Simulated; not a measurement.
# GaGeSiH6: results and run times by method

GaGeSiH6 (SMILES [SiH3][GeH2][GaH+]) has 9 atoms, and is taken here with a charge of +1 and with spin multiplicity 1. A run at the CCSD(T)/def2-SVP level (112 basis functions) took 11 s, on 1 thread of an Intel Xeon 6975P-C (Granite Rapids).

Neighbour distances include: Ga–Ge 2.50 Å, Ge–Si 2.43 Å, Ge–H 1.55 Å, Ga–H 1.58 Å. Single points, computed with an electronic-structure code. Each run used 1 thread of an Intel Xeon 6975P-C (Granite Rapids).
- MP2 (def2-TZVPP, 222 functions; 23 frozen orbitals): 6.3 s; energy −4291.39144 hartree, correlation energy −0.58338 hartree
- CCSD(T) (def2-SVP, 112 functions; 23 frozen orbitals): 11 s; energy −4290.76097 hartree, correlation energy −0.57139 hartree

No ratio is drawn from the two times, since the runs differ in settings.

Another geometry was used too. Neighbour distances include: Ga–Ge 2.55 Å, Ge–Si 2.49 Å, Ge–H 1.54 Å, Ga–H 1.67 Å. Single point, run with an electronic-structure code. Settings: def2-SVP (112 functions); no search from other starts. r²SCAN-D4 took 1.9 s on 1 thread of an Intel Xeon 6975P-C (Granite Rapids). Result: energy −4294.02536 hartree, HOMO–LUMO gap 4.21 eV.

The CCSD(T)/def2-SVP run was launched with `dft run input.yaml --threads 1 --pin off --max-ram 2610MiB --events-out events.jsonl --progress --plain --runs-dir runs`.

Times are wall-clock times, each measured once on a host shared with other jobs, which makes it rough. The program was a development build of December 2026, and later builds may differ in speed. Unless noted, its times include a search for a lower state from other starts. The results hold for the settings shown, and need not be converged.
